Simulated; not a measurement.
Timings for Si3S6: PBE, PBE0 and more

Si3S6 has 9 atoms, and is taken here as neutral and with spin multiplicity 3, which need not be its ground state. A run at the PBE0-D4/def2-TZVP level (333 basis functions) took 59 s, on 4 threads of an Arm Neoverse V2.

Neighbour distances: S–S 2.13 Å, Si–S 1.96 to 2.18 Å. Single points, run with an electronic-structure code. Settings: def2-TZVP (333 functions); unrestricted; no search from other starts. Hardware for each run: 4 threads of an Arm Neoverse V2.

Method     Energy (hartree)  Wall time  Notes
PBE-D4     −3256.50642       31 s       started from an earlier run
r²SCAN-D4  −3257.69711       40 s       started from an earlier run
PBE0-D4    −3256.74473       59 s

No ratio to PBE-D4 is drawn for r²SCAN-D4 or PBE0-D4, because of different settings or a start from an earlier run.

The PBE0-D4 run was launched with:
    dft run in.yaml --threads 4 --pin off --events-out ev --progress --plain --max-ram 4787MiB

Times are wall-clock times, each measured once on a host shared with other jobs, which makes it rough. The program was a development build of December 2026, and later builds may differ in speed. The results hold for the settings shown, and need not be converged.
